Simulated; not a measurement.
# The cost of calculations on C2H4F2N2

C2H4F2N2 (SMILES C=NC(N)(F)F) has 10 atoms, and is taken here as neutral and with spin multiplicity 1. A run at the CCSD(T)/def2-TZVPP level (242 basis functions) finished in 3.1 min, on 4 threads of an Arm Neoverse V1. Every run below took under five minutes.

Neighbour distances: C–F 1.36 to 1.37 Å, C–N 1.26 to 1.43 Å, N–H 1.01 Å, C–H 1.09 Å. Single points, computed with an electronic-structure code. Each run used 4 threads of an Arm Neoverse V1.

| Method | Basis | Energy (hartree) | Correlation energy (hartree) | HOMO–LUMO gap (eV) | Dipole (D) | Wall time | Notes |
| --- | --- | --- | --- | --- | --- | --- | --- |
| PBE-D4 | def2-TZVPP (242 functions) | −387.55591 | – | 4.43 | 1.06 | 2.1 s | also forces |
| r²SCAN-D4 | def2-TZVPP (242 functions) | −387.77909 | – | 4.99 | 1.11 | 3.8 s | also forces |
| B3LYP-D4 | def2-TZVPP (242 functions) | −387.97512 | – | 6.61 | 1.15 | 3.9 s | also forces |
| PBE0-D4 | def2-TZVPP (242 functions) | −387.56143 | – | 7.12 | – | 2.4 s |  |
| ωB97X-V | def2-TZVPP (242 functions) | −387.84079 | – | 12.00 | – | 6.5 s |  |
| B2PLYP | def2-TZVPP (242 functions) | −387.70607 | – | – | – | 5.0 s | 6 frozen orbitals |
| MP2 | def2-QZVPP (462 functions) | −387.33499 | −1.32251 | – | – | 20 s | 6 frozen orbitals |
| CCSD(T) | def2-TZVPP (242 functions) | −387.28816 | −1.29256 | – | – | 3.1 min | 6 frozen orbitals |

On like hardware and at like settings, r²SCAN-D4/def2-TZVPP took about 1.8 times as long as PBE-D4/def2-TZVPP, and B3LYP-D4/def2-TZVPP about 1.9 times. No ratio to PBE-D4/def2-TZVPP is drawn for the other higher levels, since the runs differ in settings.

The CCSD(T)/def2-TZVPP run was launched with `dft run in.yaml --threads 4 --pin off --events-out ev --progress --plain --max-ram 10444MiB`.

Each time is the wall time of a single run on a host shared with other jobs, which makes it rough. The times of the program are those of a development build of December 2026. Unless noted, its times include a search for a lower state from other starts. Results belong to these settings; their convergence is not shown here.
